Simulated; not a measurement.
# What CAM-B3LYP and PBE0 cost for HfH3S3F

HfH3S3F has 8 atoms, and is taken here with a charge of −1 and with spin multiplicity 2. A run at the PBE0/def2-TZVPD level (248 basis functions) needed 92 s, on 2 threads of an Arm Neoverse V2.

Neighbour distances: Hf–S 2.43 Å, Hf–F 1.89 Å, S–H 1.35 Å. Single point with forces, run with an electronic-structure code. Settings: def2-mTZVP (130 functions); restricted open-shell; scalar-relativistic; core potential. CAM-B3LYP took 45 s on 4 threads of an Arm Neoverse V2. Result: energy −1347.45860 hartree.

Another geometry was used too. Neighbour distances: Hf–S 2.43 Å, Hf–F 1.90 Å, S–H 1.36 Å. Single point, run with an electronic-structure code. Settings: def2-TZVPD (248 functions); unrestricted; no search from other starts; core potential. PBE0 took 92 s on 2 threads of an Arm Neoverse V2. Result: energy −1344.05464 hartree.

The PBE0/def2-TZVPD run was launched with `dft run input.yaml --threads 2 --pin off --max-ram 5220MiB --events-out events.jsonl --progress --plain --runs-dir runs`.

Each time is the wall time of a single run on a host shared with other jobs, which makes it rough. The program was a development build of December 2026, and later builds may differ in speed. Unless noted, its times include a search for a lower state from other starts. The results hold for the settings shown, and need not be converged.
